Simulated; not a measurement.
# Timings for ZnSi47O95: PBE and r²SCAN

The system is a supercell of composition ZnSi47O95 with a charge of +1 per cell. A run at the r²SCAN level (143 atoms, 1×1×1 k mesh) needed 51 s, on 8 threads of an Intel Xeon 6975P-C (Granite Rapids).

Starting cell: 143 atoms, edges of 11.362, 14.372 and 14.189 Å, angles of 90°, 90° and 108.4°, 15.37 Å³ per atom. Relaxation of the atoms, computed with an electronic-structure code. Settings: plane waves to 420 eV with PAW (an earlier set); a 1×1×1 k mesh; spin-polarised; total moment held. PBE took 12 min on 8 threads of an Arm Neoverse V2. Result: gap 0.29 eV, net moment 1.00 μB.

Cell: 143 atoms, edges of 11.362, 14.372 and 14.189 Å, angles of 90°, 90° and 108.4°, 15.37 Å³ per atom. Its atoms' positions may differ from those above. Single point with forces, computed with an electronic-structure code. Settings: plane waves to 500 eV with PAW (an earlier set); a 1×1×1 k mesh; spin-polarised; total moment held. r²SCAN took 51 s on 8 threads of an Intel Xeon 6975P-C (Granite Rapids). Result: gap 0.45 eV, largest force 0.527 eV/Å, net moment 1.00 μB.

The forces show that the atoms are well away from equilibrium.

The r²SCAN run was launched with `dft run input.yaml --threads 8 --pin off --max-ram 19783MiB --backend cpu --events-out ev --progress --plain --runs-dir out`.

Each time is the wall time of a single run on a shared host, where other jobs can slow it. The program was a development build of December 2026, and later builds may differ in speed. With spin, its times can include a search for a lower state. Gaps lie between the cell's highest filled and lowest empty level on the k mesh. The results hold for the settings shown, and need not be converged.
